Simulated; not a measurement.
# MgCd7O8: results and run times by method

The system is a periodic cell of composition MgCd7O8. A run at the HSE06 level (64 atoms, 1×1×1 k mesh) took 9.3 min, on 7 threads of an Arm Neoverse V2. Every run below took under ten minutes.

Cell: 64 atoms, edges of 9.287 Å, angles of 90°, 12.52 Å³ per atom. Single point with forces, populations and analysis of states, run with an electronic-structure code. Settings: plane waves to 420 eV with PAW; a 1×1×1 k mesh; no spin polarisation. HSE06 took 9.3 min on 7 threads of an Arm Neoverse V2. Result: gap 1.10 eV, largest force 0.138 eV/Å.

Starting cell: 64 atoms, space group P1, edges of 9.267 Å, angles of 90°, 12.43 Å³ per atom. Relaxation of the atoms and part of the cell, computed with an electronic-structure code. Further output: populations. Settings: plane waves to 420 eV with PAW; a 1×1×1 shifted k mesh; no spin polarisation; symmetry off. PBEsol took 1.9 min on 7 threads of an Arm Neoverse V2. Result: relaxed volume 12.52 Å³/atom, gap 1.21 eV.

The HSE06 run was launched with `dft run in.yaml --threads 7 --pin off --max-ram 26600MiB --runs-dir r --events-out ev --progress --plain`.

Times are wall-clock times, each measured once on a host shared with other jobs, which makes it rough. The program was a development build of December 2026, and later builds may differ in speed. Gaps are read on the k mesh, which can miss the band edges. Results belong to these settings; their convergence is not shown here.
